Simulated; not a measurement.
# AlB2H2F at 2 levels of theory: results, times and hardware

AlB2H2F (SMILES [F][Al]1[BH][BH]1) has 6 atoms, and is taken here as neutral and with spin multiplicity 3, which need not be its ground state. A run at the PBE0/def2-TZVPD level (175 basis functions) needed 29 s, on 1 thread of an Intel Xeon at 2.5 GHz (Skylake/Cascade Lake). Every run below took under a minute.

Neighbour distances: Al–F 1.66 Å, Al–B 2.08 Å, B–B 1.49 Å, B–H 1.20 Å. Single point, computed with an electronic-structure code. Settings: def2-TZVPD (175 functions); unrestricted. PBE0 took 29 s on 1 thread of an Intel Xeon at 2.5 GHz (Skylake/Cascade Lake). Result: energy −392.87175 hartree.

Another geometry was used too. Neighbour distances: Al–F 1.67 Å, Al–B 2.06 Å, B–B 1.49 Å, B–H 1.17 Å. Single point, computed with an electronic-structure code. Settings: def2-SVP (70 functions); unrestricted; no search from other starts. r²SCAN-D4 took 4.5 s on 1 thread of an Intel Xeon at 2.5 GHz (Skylake/Cascade Lake). Result: energy −392.79521 hartree.

The PBE0/def2-TZVPD run was launched with `dft run input.yaml --threads 1 --pin off --max-ram 2610MiB --events-out events.jsonl --progress --plain --runs-dir runs`.

Times are wall-clock times, each measured once on a shared host, where other jobs can slow it. The times of the program are those of a development build of December 2026. Unless noted, its times include a search for a lower state from other starts. The results hold for the settings shown, and need not be converged.
